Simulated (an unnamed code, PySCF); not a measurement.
# What BLYP and CCSD(T) cost for C3H7Cl3Si

C3H7Cl3Si (SMILES CC(C)[Si](Cl)(Cl)Cl) has 14 atoms, and is taken here as neutral and with spin multiplicity 1. A run at the CCSD(T)/def2-TZVPP level (359 basis functions) took 21 s in the unnamed code, on one NVIDIA H100 GPU and 2 threads of an AMD EPYC 7R13 (Zen 3).

Neighbour distances: Si–Cl 2.04 Å, Si–C 1.86 Å, C–C 1.53 Å, C–H 1.09 to 1.10 Å. Single points, computed with the unnamed code. Each one ran with one NVIDIA H100 GPU and 2 threads of an AMD EPYC 7R13 (Zen 3).

| Method | Basis | Energy (hartree) | Correlation energy (hartree) | HOMO–LUMO gap (eV) | Dipole (D) | Wall time | Notes |
| --- | --- | --- | --- | --- | --- | --- | --- |
| BLYP-D4 | def2-TZVPP (359 functions) | −1788.84468 | – | 6.66 | – | 18 s |  |
| revPBE-D4 | def2-TZVPP (359 functions) | −1788.58977 | – | 6.71 | – | 13 s |  |
| B97M-V | def2-TZVPP (359 functions) | −1788.48281 | – | 7.53 | – | 17 s |  |
| r²SCAN-D4 | def2-TZVPP (359 functions) | −1788.72085 | – | 7.34 | 2.19 | 18 s | also forces |
| BHLYP-D4 | def2-TZVPP (359 functions) | −1788.84877 | – | 11.26 | – | 15 s |  |
| HSE06-D4 | def2-TZVPP (359 functions) | −1788.16057 | – | 8.18 | – | 17 s |  |
| PBE0-D4 | def2-TZVPP (359 functions) | −1788.19853 | – | 8.96 | – | 12 s |  |
| PBE-QIDH | def2-TZVPP (359 functions) | −1787.83981 | – | – | – | 13 s | 23 frozen orbitals |
| MP2 | def2-QZVPP (661 functions) | −1786.75187 | −1.31498 | – | – | 13 s | 23 frozen orbitals |
| RPA@PBE | def2-TZVPP (359 functions) | −1787.31368 | −2.00790 | – | – | 16 s | 23 frozen orbitals |
| CCSD(T) | def2-TZVPP (359 functions) | −1786.73223 | −1.34766 | – | – | 21 s | 23 frozen orbitals |

No ratio to BLYP-D4/def2-TZVPP is drawn for the higher levels, because of different settings or a GPU on a shared host.

Another geometry was used too. Neighbour distances: Si–Cl 2.05 to 2.06 Å, Si–C 1.87 Å, C–C 1.53 Å, C–H 1.10 to 1.11 Å. NMR calculations, run with PySCF 2.14.0 (with in-house routines). Settings: pcSseg-1 (182 functions); density fitting. Hardware for each run: 1 thread of an Arm Neoverse V1.

| Method | Mean C shielding (ppm) | Mean H shielding (ppm) | HOMO–LUMO gap (eV) | Notes |
| --- | --- | --- | --- | --- |
| KT2 | 161.0 | 30.04 | 6.59 |  |
| PBE0 | 164.5 | 30.18 | 8.97 | also field gradients and fields on a grid |

The CCSD(T)/def2-TZVPP run was launched with `dft run in.yaml --threads 2 --pin off --events-out ev --progress --plain --max-ram 32768MiB --backend cuda --devices 0, --max-vram 18GiB`.

Each time is the wall time of a single run on a host shared with other jobs, which makes it rough. Other jobs may have used the GPU too. The times of the unnamed code are those of a development build of December 2026. Unless noted, its times include a search for a lower state from other starts. The results hold for the settings shown, and need not be converged.
